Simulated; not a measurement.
# The cost of calculations on C2H8GeS

C2H8GeS (SMILES [CH3][GeH]([CH3])[SH]) has 12 atoms, and is taken here as neutral and with spin multiplicity 1. A run at the CCSD(T)/def2-TZVPP level (264 basis functions) finished in 57 s, on 4 threads of an Intel Xeon 6975P-C (Granite Rapids). Every run below took under a minute.

Neighbour distances include: Ge–S 2.24 Å, Ge–C 1.95 Å, Ge–H 1.54 Å, S–H 1.34 Å. Single points, run with an electronic-structure code. Each run used 4 threads of an Intel Xeon 6975P-C (Granite Rapids).

| Method | Basis | Energy (hartree) | Correlation energy (hartree) | HOMO–LUMO gap (eV) | Dipole (D) | Wall time | Notes |
| --- | --- | --- | --- | --- | --- | --- | --- |
| LDA | def2-TZVPP (264 functions) | −2550.98436 | – | 5.28 | – | 0.90 s |  |
| revPBE-D4 | def2-TZVPP (264 functions) | −2556.07300 | – | 5.43 | – | 1.4 s |  |
| B97M-V | def2-TZVPP (264 functions) | −2555.82207 | – | 5.97 | – | 4.4 s |  |
| r²SCAN-D4 | def2-TZVPP (264 functions) | −2556.22203 | – | 5.99 | 1.86 | 2.6 s | also forces |
| HSE06-D4 | def2-TZVPP (264 functions) | −2555.79980 | – | 6.74 | – | 2.3 s |  |
| PBE0-D4 | def2-TZVPP (264 functions) | −2555.81276 | – | 7.52 | – | 2.5 s |  |
| ωB97X-V | def2-TZVPP (264 functions) | −2556.03589 | – | 11.88 | – | 4.9 s |  |
| B2PLYP | def2-TZVPP (264 functions) | −2555.72974 | – | – | – | 4.1 s | 16 frozen orbitals |
| MP2 | def2-QZVPP (513 functions) | −2554.53749 | −1.10292 | – | – | 17 s | 16 frozen orbitals |
| RPA@PBE | def2-TZVPP (264 functions) | −2554.65917 | −1.33979 | – | – | 3.2 s | 16 frozen orbitals |
| CCSD(T) | def2-TZVPP (264 functions) | −2554.26171 | −0.88394 | – | – | 57 s | 16 frozen orbitals |

On like hardware and at like settings, B2PLYP/def2-TZVPP took about 2.9 times as long as revPBE-D4/def2-TZVPP, RPA@PBE/def2-TZVPP about 2.3 times and CCSD(T)/def2-TZVPP about 41 times. No ratio to revPBE-D4/def2-TZVPP is drawn for r²SCAN-D4/def2-TZVPP or MP2/def2-QZVPP, since the runs differ in settings.

The CCSD(T)/def2-TZVPP run was launched with `dft run in.yaml --threads 4 --pin off --events-out ev --progress --plain --max-ram 10444MiB`.

Each time is the wall time of a single run on a host shared with other jobs, which makes it rough. The program was a development build of December 2026, and later builds may differ in speed. Unless noted, its times include a search for a lower state from other starts. Results belong to these settings; their convergence is not shown here.
